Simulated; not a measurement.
# How long does HSE06 take for EuZn2As2?

The system is a crystal of composition EuZn2As2. A run at the HSE06 level (5 atoms, 6×6×4 k mesh) finished in 2.8 min, on 4 threads of an Arm Neoverse V2, building on an earlier run. Every run below took under five minutes.

Cell: 5 atoms, space group P-3m1, edges of 4.247, 4.247 and 7.197 Å, angles of 90°, 90° and 120°, 22.49 Å³ per atom. Single points with forces, stress and populations, computed with an electronic-structure code. Settings: plane waves to 420 eV with PAW. Each run used 4 threads of an Arm Neoverse V2.

| Method | k mesh | Gap (eV) | Pressure (GPa) | Largest force (eV/Å) | Net moment (μB) | Wall time | Notes |
| --- | --- | --- | --- | --- | --- | --- | --- |
| PBE+U | 8×8×4 | none | −2.5 | 0.200 | – | 11 s | U = 6 eV on Eu; no spin polarisation |
| HSE06 | 6×6×4 | 0.63 | −0.7 | 0.042 | 7.00 | 2.8 min | spin-polarised; started from an earlier run; also fields on a grid |

No cost ratio is given, since the runs differ in settings.

The HSE06 run was launched with `dft run input.yaml --threads 4 --pin off --max-ram 7168MiB --backend cpu --events-out ev --progress --plain --runs-dir out`.

Times are wall-clock times, each measured once on a host shared with other jobs, which makes it rough. The program was a development build of December 2026, and later builds may differ in speed. With spin, its times can include a search for a lower state. Gaps are read on the k mesh, which can miss the band edges. Results belong to these settings; their convergence is not shown here.
